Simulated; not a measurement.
# C4H5FN2S: results and run times by method

C4H5FN2S (SMILES CNc1cnc(F)s1) has 13 atoms, and is taken here as neutral and with spin multiplicity 1. A run at the CCSD(T)/def2-SVP level (141 basis functions) took 17 s, on 4 threads of an Intel Xeon Platinum 8375C (Ice Lake). Every run below took under a minute.

Neighbour distances include: C–S 1.77 Å, C–F 1.33 Å, C–N 1.28 to 1.45 Å, C–C 1.39 Å. Single points, run with an electronic-structure code. Each one ran with 4 threads of an Intel Xeon Platinum 8375C (Ice Lake).

| Method | Basis | Energy (hartree) | Correlation energy (hartree) | Wall time | Notes |
| --- | --- | --- | --- | --- | --- |
| MP2 | def2-TZVPP (329 functions) | −761.83074 | −1.47061 | 7.2 s | 12 frozen orbitals |
| CCSD(T) | def2-SVP (141 functions) | −761.05979 | −1.26294 | 17 s | 12 frozen orbitals |

No ratio is drawn from the two times, since the runs differ in settings.

Another geometry was used too. Neighbour distances include: C–S 1.75 to 1.76 Å, C–F 1.32 Å, C–N 1.27 to 1.44 Å, C–C 1.37 Å. Single point, computed with an electronic-structure code. Settings: def2-SVP (141 functions); no search from other starts. r²SCAN-D4 took 1.3 s on 4 threads of an Intel Xeon Platinum 8375C (Ice Lake). Result: energy −762.33531 hartree.

The CCSD(T)/def2-SVP run was launched with `dft run input.yaml --threads 4 --pin off --max-ram 7830MiB --events-out events.jsonl --progress --plain --runs-dir runs`.

Each time is the wall time of a single run on a host shared with other jobs, which makes it rough. The times of the program are those of a development build of December 2026. Unless noted, its times include a search for a lower state from other starts. The results hold for the settings shown, and need not be converged.
